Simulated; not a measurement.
# The cost of calculations on WPbBi3O8Cl

The system is a crystal of composition WPbBi3O8Cl. A run at the r²SCAN level (14 atoms, 6×6×2 k mesh) needed 84 s, on 1 thread of an Arm Neoverse V2. Every run below took under five minutes.

Cell: 14 atoms, space group P4mm, edges of 3.884, 3.884 and 14.968 Å, angles of 90°, 16.13 Å³ per atom. Single points with forces, stress, populations and field gradients, run with an electronic-structure code. Settings: a 6×6×2 k mesh; no spin polarisation. Each run used 1 thread of an Arm Neoverse V2.
- PBE (plane waves to 420 eV with PAW): 43 s; gap 0.43 eV, pressure −1.4 GPa, largest force 0.944 eV/Å
- r²SCAN (plane waves to 500 eV with PAW): 84 s; gap 0.69 eV, pressure −5.8 GPa, largest force 1.432 eV/Å

No cost ratio is given, since the runs differ in settings. The forces show that the atoms are well away from equilibrium.

The r²SCAN run was launched with `dft run input.yaml --threads 1 --pin off --max-ram 2560MiB --backend cpu --events-out ev --progress --plain --runs-dir out`.

Each time is the wall time of a single run on a shared host, where other jobs can slow it. The program was a development build of December 2026, and later builds may differ in speed. Gaps are read on the k mesh, which can miss the band edges. Results belong to these settings; their convergence is not shown here.
